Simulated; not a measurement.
# Timings for PtAu: PBE and r²SCAN

The system is a crystal of composition PtAu. A relaxation of cell and atoms at the r²SCAN level (8 atoms, 8×8×8 k mesh) finished in 8.3 min, on 1 thread of an Arm Neoverse V2.

Starting cell: 8 atoms, space group P4/mmm, edges of 5.703 Å, angles of 60°, 16.39 Å³ per atom. Relaxation of cell and atoms, computed with an electronic-structure code. Settings: plane waves to 500 eV with PAW; an 8×8×8 k mesh; no spin polarisation. r²SCAN took 8.3 min on 1 thread of an Arm Neoverse V2. Result: relaxed volume 16.32 Å³/atom, no gap.

Starting cell: 2 atoms, space group P4/mmm, edges of 2.946, 2.946 and 3.861 Å, angles of 90°, 16.75 Å³ per atom. Relaxation of cell and atoms, computed with an electronic-structure code. Settings: plane waves to 420 eV with PAW; an 18×18×14 k mesh; no spin polarisation. PBE took 2.7 min on 1 thread of an AMD EPYC 7R43 (Zen 3). Result: relaxed volume 16.71 Å³/atom, no gap.

The r²SCAN run was launched with `dft run input.yaml --threads 1 --pin off --max-ram 2560MiB --backend cpu --events-out ev --progress --plain --runs-dir out`.

Times are wall-clock times, each measured once on a shared host, where other jobs can slow it. The program was a development build of December 2026, and later builds may differ in speed. The results hold for the settings shown, and need not be converged.
